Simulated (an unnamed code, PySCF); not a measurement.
# How long does CCSD(T) take for C4H3F2NS?

C4H3F2NS (SMILES FC(F)c1cscn1) has 11 atoms, and is taken here as neutral and with spin multiplicity 1. A run at the CCSD(T)/def2-SVP level (131 basis functions) took 22 s in the unnamed code, on 4 threads of an Arm Neoverse V1.

Neighbour distances include: C–S 1.73 to 1.75 Å, C–F 1.36 Å, C–N 1.30 to 1.37 Å, C–C 1.37 to 1.50 Å. Single points, run with the unnamed code. Hardware for each run: 4 threads of an Arm Neoverse V1.
- PBE0 (def2-SVPD, 197 functions; also forces): 5.1 s; energy −805.88194 hartree, HOMO–LUMO gap 6.43 eV, dipole 2.65 D
- MP2 (def2-TZVPP, 301 functions; 12 frozen orbitals): 8.1 s; energy −805.73081 hartree, correlation energy −1.49651 hartree
- CCSD(T) (def2-SVP, 131 functions; 12 frozen orbitals): 22 s; energy −804.86319 hartree, correlation energy −1.25514 hartree

No ratio to PBE0/def2-SVPD is drawn for MP2/def2-TZVPP or CCSD(T)/def2-SVP, since the runs differ in settings.

Another geometry was used too. Neighbour distances include: C–S 1.71 to 1.74 Å, C–F 1.36 Å, C–N 1.28 to 1.36 Å, C–C 1.36 to 1.50 Å. NMR calculations with field gradients, computed with PySCF 2.14.0 (with in-house routines). Settings: pcSseg-1 (158 functions); density fitting. Each run used 1 thread of an Intel Xeon Platinum 8488C (Sapphire Rapids).
- LDA (continuum solvent, chloroform; also a triplet excitation): mean C shielding 37.7 ppm, mean H shielding 23.16 ppm, HOMO–LUMO gap 4.48 eV
- PBE0: mean C shielding 46.3 ppm, mean H shielding 23.86 ppm, HOMO–LUMO gap 6.43 eV

Another geometry was used too. Neighbour distances include: C–S 1.71 to 1.74 Å, C–F 1.36 Å, C–N 1.28 to 1.36 Å, C–C 1.37 to 1.50 Å. Single point, run with the unnamed code. Settings: def2-SVP (131 functions); no search from other starts. r²SCAN-D4 took 1.7 s on 4 threads of an Arm Neoverse V1. Result: energy −806.18857 hartree.

The CCSD(T)/def2-SVP run was launched with `dft run input.yaml --threads 4 --pin off --max-ram 7830MiB --events-out events.jsonl --progress --plain --runs-dir runs`.

Each time is the wall time of a single run on a host shared with other jobs, which makes it rough. The unnamed code was a development build of December 2026, and later builds may differ in speed. Unless noted, its times include a search for a lower state from other starts. Results belong to these settings; their convergence is not shown here.
